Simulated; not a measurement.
# The cost of calculations on Ge4H8O4

Ge4H8O4 has 16 atoms, and is taken here as neutral and with spin multiplicity 3, which need not be its ground state. A run at the PBE0-D4/def2-TZVP level (364 basis functions) needed 91 s, on 4 threads of an Arm Neoverse V1.

Neighbour distances: Ge–O 1.80 Å, Ge–H 1.55 Å. Single points, computed with an electronic-structure code. Settings: def2-TZVP (364 functions); unrestricted; no search from other starts. Each run used 4 threads of an Arm Neoverse V1.

| Method | Energy (hartree) | Wall time | Notes |
| --- | --- | --- | --- |
| PBE-D4 | −8612.25460 | 66 s | started from an earlier run |
| r²SCAN-D4 | −8613.64334 | 2.1 min | started from an earlier run |
| PBE0-D4 | −8612.44396 | 91 s |  |

No ratio to PBE-D4 is drawn for r²SCAN-D4 or PBE0-D4, because of different settings or a start from an earlier run.

The PBE0-D4 run was launched with `dft run in.yaml --threads 4 --pin off --events-out ev --progress --plain --max-ram 6963MiB`.

Each time is the wall time of a single run on a host shared with other jobs, which makes it rough. The program was a development build of December 2026, and later builds may differ in speed. The results hold for the settings shown, and need not be converged.
